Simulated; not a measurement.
# GeSiH5SF at 3 levels of theory: results, times and hardware

GeSiH5SF (SMILES F[SiH2][GeH2][SH]) has 9 atoms, and is taken here as neutral and with spin multiplicity 1. A run at the CCSD(T)/def2-SVP level (107 basis functions) took 7.2 s, on 2 threads of an Intel Xeon 6975P-C (Granite Rapids). Every run below took under ten seconds.

Neighbour distances include: Ge–S 2.26 Å, Ge–Si 2.40 Å, Si–F 1.64 Å, Ge–H 1.54 to 1.55 Å. Single points, run with an electronic-structure code. Hardware for each run: 2 threads of an Intel Xeon 6975P-C (Granite Rapids).
- MP2 (def2-TZVPP, 233 functions; 20 frozen orbitals): 6.3 s; energy −2865.14725 hartree, correlation energy −0.80974 hartree
- CCSD(T) (def2-SVP, 107 functions; 20 frozen orbitals): 7.2 s; energy −2864.39997 hartree, correlation energy −0.70422 hartree

No cost ratio is given, since the runs differ in settings.

Another geometry was used too. Neighbour distances include: Ge–S 2.22 Å, Ge–Si 2.35 Å, Si–F 1.61 Å, Ge–H 1.52 Å. Single point, computed with an electronic-structure code. Settings: def2-SVP (107 functions); no search from other starts. r²SCAN-D4 took 1.8 s on 2 threads of an Intel Xeon 6975P-C (Granite Rapids). Result: energy −2866.94623 hartree, HOMO–LUMO gap 4.70 eV.

The CCSD(T)/def2-SVP run was launched with `dft run input.yaml --threads 2 --pin off --max-ram 5220MiB --events-out events.jsonl --progress --plain --runs-dir runs`.

Times are wall-clock times, each measured once on a host shared with other jobs, which makes it rough. The times of the program are those of a development build of December 2026. Unless noted, its times include a search for a lower state from other starts. Results belong to these settings; their convergence is not shown here.
